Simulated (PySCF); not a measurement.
# How long does PBE0 take for C6H8N2S?

C6H8N2S (SMILES CC=C(C)c1cnsn1) has 17 atoms, and is taken here as neutral and with spin multiplicity 1. A TDDFT calculation at the PBE0/def2-SVPD level (251 basis functions) finished in 59 s in PySCF, on 1 thread of an Arm Neoverse V1. Every run below took under five minutes.

Neighbour distances: N–S 1.62 to 1.63 Å, C–N 1.31 to 1.32 Å, C–C 1.34 to 1.50 Å, C–H 1.07 to 1.09 Å. TDDFT calculations with polarisability, run with PySCF 2.14.0 (with in-house routines). Settings: density fitting. Each run used 1 thread of an Arm Neoverse V1.
- PBE (IGLO-II, 259 functions; 1 singlet and 5 triplets): 61 s; lowest singlet excitation 4.11 eV, HOMO–LUMO gap 3.44 eV
- PBE0 (def2-SVPD, 251 functions; 6 singlets and 2 triplets): 59 s; lowest singlet excitation 4.64 eV, HOMO–LUMO gap 5.19 eV

No cost ratio is given, since the runs differ in settings.

Times are wall-clock times, each measured once on a shared host, where other jobs can slow it. The results hold for the settings shown, and need not be converged.
